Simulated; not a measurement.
# C2H7FGaN at 3 levels of theory: results, times and hardware

C2H7FGaN has 12 atoms, and is taken here as neutral and with spin multiplicity 1. A run at the CCSD(T)/def2-SVP level (123 basis functions) took 50 s, on 2 threads of an AMD EPYC (Zen 3).

Neighbour distances include: Ga–F 1.81 Å, Ga–C 1.98 to 2.13 Å, C–N 1.29 Å, Ga–H 1.61 Å. Single points, run with an electronic-structure code. Each run used 2 threads of an AMD EPYC (Zen 3).
- MP2 (def2-TZVPP, 270 functions; 13 frozen orbitals): 19 s; energy −2158.09167 hartree, correlation energy −1.03616 hartree
- CCSD(T) (def2-SVP, 123 functions; 13 frozen orbitals): 50 s; energy −2157.43935 hartree, correlation energy −0.91248 hartree

No ratio is drawn from the two times, since the runs differ in settings.

Another geometry was used too. Neighbour distances include: Ga–F 1.80 Å, Ga–C 2.01 to 2.19 Å, C–N 1.28 Å, Ga–H 1.57 Å. Single point, run with an electronic-structure code. Settings: def2-SVP (123 functions); no search from other starts. r²SCAN-D4 took 4.5 s on 2 threads of an AMD EPYC (Zen 3). Result: energy −2159.31276 hartree, HOMO–LUMO gap 3.23 eV.

The CCSD(T)/def2-SVP run was launched with `dft run input.yaml --threads 2 --pin off --max-ram 5220MiB --events-out events.jsonl --progress --plain --runs-dir runs`.

Times are wall-clock times, each measured once on a host shared with other jobs, which makes it rough. The times of the program are those of a development build of December 2026. Unless noted, its times include a search for a lower state from other starts. Results belong to these settings; their convergence is not shown here.
